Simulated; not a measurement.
# What PBE and CCSD(T) cost for CH7NSSi2

CH7NSSi2 (SMILES C[SiH]1S[SiH]1N) has 12 atoms, and is taken here as neutral and with spin multiplicity 1. A run at the CCSD(T)/def2-TZVPP level (286 basis functions) needed 3.0 min, on 4 threads of an Arm Neoverse V2. Every run below took under five minutes.

Neighbour distances include: Si–S 2.16 to 2.17 Å, Si–Si 2.24 Å, Si–N 1.71 Å, Si–C 1.87 Å. Single points, computed with an electronic-structure code. Each one ran with 4 threads of an Arm Neoverse V2.

| Method | Basis | Energy (hartree) | Correlation energy (hartree) | HOMO–LUMO gap (eV) | Dipole (D) | Wall time | Notes |
| --- | --- | --- | --- | --- | --- | --- | --- |
| PBE-D4 | def2-TZVPP (286 functions) | −1073.81570 | – | 4.51 | 2.33 | 3.0 s | also forces |
| r²SCAN-D4 | def2-TZVPP (286 functions) | −1074.27010 | – | 5.05 | 2.39 | 6.0 s | also forces |
| PBE0-D4 | def2-TZVPP (286 functions) | −1073.91586 | – | 6.40 | – | 3.5 s |  |
| ωB97M-V | def2-TZVPP (286 functions) | −1074.28657 | – | 10.04 | 2.37 | 14 s | also forces |
| ωB97X-V | def2-TZVPP (286 functions) | −1074.21785 | – | 10.55 | – | 9.5 s |  |
| B2PLYP | def2-TZVPP (286 functions) | −1073.94497 | – | – | – | 6.0 s | 17 frozen orbitals |
| MP2 | def2-QZVPP (534 functions) | −1072.83471 | −0.86394 | – | – | 26 s | 17 frozen orbitals |
| CCSD(T) | def2-TZVPP (286 functions) | −1072.83393 | −0.89676 | – | – | 3.0 min | 17 frozen orbitals |

At the same numerical settings on the same kind of machine, r²SCAN-D4/def2-TZVPP took about 2.0 times as long as PBE-D4/def2-TZVPP, and ωB97M-V/def2-TZVPP about 4.6 times. No ratio to PBE-D4/def2-TZVPP is drawn for the other higher levels, since the runs differ in settings.

The CCSD(T)/def2-TZVPP run was launched with `dft run in.yaml --threads 4 --pin off --events-out ev --progress --plain --max-ram 10444MiB`.

Each time is the wall time of a single run on a host shared with other jobs, which makes it rough. The times of the program are those of a development build of December 2026. Unless noted, its times include a search for a lower state from other starts. The results hold for the settings shown, and need not be converged.
